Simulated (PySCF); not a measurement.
# C6H7NO2 at 2 levels of theory: results, times and hardware

C6H7NO2 (SMILES CC(=O)C1C=C1C(N)=O) has 16 atoms, and is taken here as neutral and with spin multiplicity 1. An NMR calculation at the PBE0/pcSseg-1 level (188 basis functions) took 28 s in PySCF, on 1 thread of an Arm Neoverse V2. Every run below took under a minute.

Neighbour distances include: C–O 1.21 to 1.22 Å, C–N 1.35 Å, C–C 1.29 to 1.53 Å, N–H 1.01 Å. NMR calculations, computed with PySCF 2.14.0 (with in-house routines). Settings: density fitting. Each one ran with 1 thread of an Arm Neoverse V2.
- PBE (pcSseg-0, 95 functions): 13 s; mean C shielding 75.0 ppm, mean H shielding 29.22 ppm, HOMO–LUMO gap 3.40 eV
- PBE0 (pcSseg-1, 188 functions; also field gradients and fields on a grid): 28 s; mean C shielding 74.2 ppm, mean H shielding 27.66 ppm, HOMO–LUMO gap 6.10 eV

No ratio is drawn from the two times, since the runs differ in settings.

Each time is the wall time of a single run on a shared host, where other jobs can slow it. The results hold for the settings shown, and need not be converged.
